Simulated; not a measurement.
# Timings for C10H12S2W: PBE, PBE0 and more

C10H12S2W has 25 atoms, and is taken here with a charge of +1 and with spin multiplicity 2. A run at the PBE0-D4/def2-SVP level (268 basis functions) took 31 s, on 4 threads of an Intel Xeon Platinum 8259CL (Cascade Lake). Every run below took under a minute.

Neighbour distances include: W–S 2.43 to 2.44 Å, W–C 2.27 to 2.45 Å, C–C 1.41 to 1.45 Å, S–H 1.38 Å. Single points, run with an electronic-structure code. Settings: def2-SVP (268 functions); unrestricted; no search from other starts; core potential. Hardware for each run: 4 threads of an Intel Xeon Platinum 8259CL (Cascade Lake).
- PBE-D4 (started from an earlier run): 24 s; energy −1250.29706 hartree
- r²SCAN-D4 (started from an earlier run): 28 s; energy −1250.83081 hartree
- PBE0-D4: 31 s; energy −1250.35027 hartree

No ratio to PBE-D4 is drawn for r²SCAN-D4 or PBE0-D4, because of different settings or a start from an earlier run.

The PBE0-D4 run was launched with `dft run in.yaml --threads 4 --pin off --events-out ev --progress --plain --max-ram 6963MiB`.

Each time is the wall time of a single run on a shared host, where other jobs can slow it. The times of the program are those of a development build of December 2026. Results belong to these settings; their convergence is not shown here.
